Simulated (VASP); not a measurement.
Timings for AcVO4: PBE, r²SCAN and more

The system is a crystal of composition AcVO4. A run at the r²SCAN level (12 atoms, 4×4×4 k mesh) needed 15 min in VASP, with 1 MPI rank on an Intel Xeon 6975P-C (Granite Rapids).

Cell: 12 atoms, space group I4_1/amd, edges of 6.401 Å, angles of 106°, 106° and 116.7°, 16.62 Å³ per atom. Single points with forces and stress, run with VASP 6.6.1. Settings: a 4×4×4 k mesh; no spin polarisation.

Method  Basis                      Gap (eV)  Pressure (GPa)  Largest force (eV/Å)  Wall time  Hardware
PBE     PAW (Ac, O, V_sv), 600 eV  3.10      0.2             0.145                 4.6 min    1 MPI rank, AMD EPYC (Zen 5)
PBEsol  PAW (Ac, O, V_sv), 600 eV  3.06      −3.8            0.096                 4.7 min    1 MPI rank, AMD EPYC (Zen 5)
r²SCAN  PAW (Ac, O, V_sv), 800 eV  3.46      −1.9            0.204                 15 min     1 MPI rank, Intel Xeon 6975P-C (Granite Rapids)

No ratio to PBE is drawn for r²SCAN, since the runs differ in hardware and settings. The time of r²SCAN includes a first step with PBE, which took 4.8 min.

Each step of the r²SCAN run was launched with:
    mpirun -np 1 vasp_std > vasp.out

Times are wall-clock times, each measured once on a host shared with other jobs, which makes it rough. Gaps are read on the k mesh, which can miss the band edges. The results hold for the settings shown, and need not be converged.
